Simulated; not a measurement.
# What PBE and r²SCAN cost for La3ScAs4

The system is a crystal of composition La3ScAs4. A run at the r²SCAN level (8 atoms, 6×6×6 k mesh) finished in 35 s, on 2 threads of an Arm Neoverse V2. Every run below took under a minute.

Cell: 8 atoms, space group I4/mmm, edges of 7.389 Å, angles of 131.5°, 131.5° and 71.1°, 27.72 Å³ per atom. Single points with forces and stress, computed with an electronic-structure code. Settings: a 6×6×6 k mesh; no spin polarisation. Each one ran with 2 threads of an Arm Neoverse V2.

| Method | Basis | Gap (eV) | Pressure (GPa) | Largest force (eV/Å) | Wall time | Notes |
| --- | --- | --- | --- | --- | --- | --- |
| PBE | PAW, 420 eV | none | −0.1 | 0.046 | 19 s | also bands on a path |
| r²SCAN | PAW, 500 eV | none | 0.0 | 0.003 | 35 s |  |

No cost ratio is given, since the runs differ in settings.

The r²SCAN run was launched with `dft run input.yaml --threads 2 --pin off --max-ram 3686MiB --backend cpu --events-out ev --progress --plain --runs-dir out`.

Times are wall-clock times, each measured once on a shared host, where other jobs can slow it. The times of the program are those of a development build of December 2026. The results hold for the settings shown, and need not be converged.
